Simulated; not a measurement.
# The cost of calculations on CMgSeZn

CMgSeZn (SMILES [Se]=[C]1[Mg][Zn]1) has 4 atoms, and is taken here as neutral and with spin multiplicity 1. A run at the CCSD(T)/def2-TZVP level (159 basis functions) took 2.0 min, on 2 threads of an Arm Neoverse V2. Every run below took under five minutes.

Neighbour distances: Mg–Zn 2.83 Å, C–Se 1.73 Å, Zn–C 2.24 Å, Mg–C 2.31 Å. Single points, computed with an electronic-structure code. Hardware for each run: 2 threads of an Arm Neoverse V2.

| Method | Basis | Energy (hartree) | Correlation energy (hartree) | HOMO–LUMO gap (eV) | Dipole (D) | Wall time | Notes |
| --- | --- | --- | --- | --- | --- | --- | --- |
| PBE0 | def2-TZVPD (180 functions) | −4418.37271 | – | 2.27 | 0.76 | 8.1 s | also forces |
| CCSD(T) | def2-TZVP (159 functions) | −4416.28949 | −1.27240 | – | – | 2.0 min | 16 frozen orbitals |

No cost ratio is given, since the runs differ in settings.

Another geometry was used too. Neighbour distances: Mg–Zn 2.80 Å, C–Se 1.75 Å, Zn–C 2.22 Å, Mg–C 2.20 Å. Single point, computed with an electronic-structure code. Settings: def2-SVP (95 functions); no search from other starts. r²SCAN-D4 took 2.3 s on 2 threads of an Arm Neoverse V2. Result: energy −4418.32231 hartree.

The CCSD(T)/def2-TZVP run was launched with `dft run input.yaml --threads 2 --pin off --max-ram 4350MiB --events-out events.jsonl --progress --plain --runs-dir runs`.

Each time is the wall time of a single run on a shared host, where other jobs can slow it. The times of the program are those of a development build of December 2026. Unless noted, its times include a search for a lower state from other starts. Results belong to these settings; their convergence is not shown here.
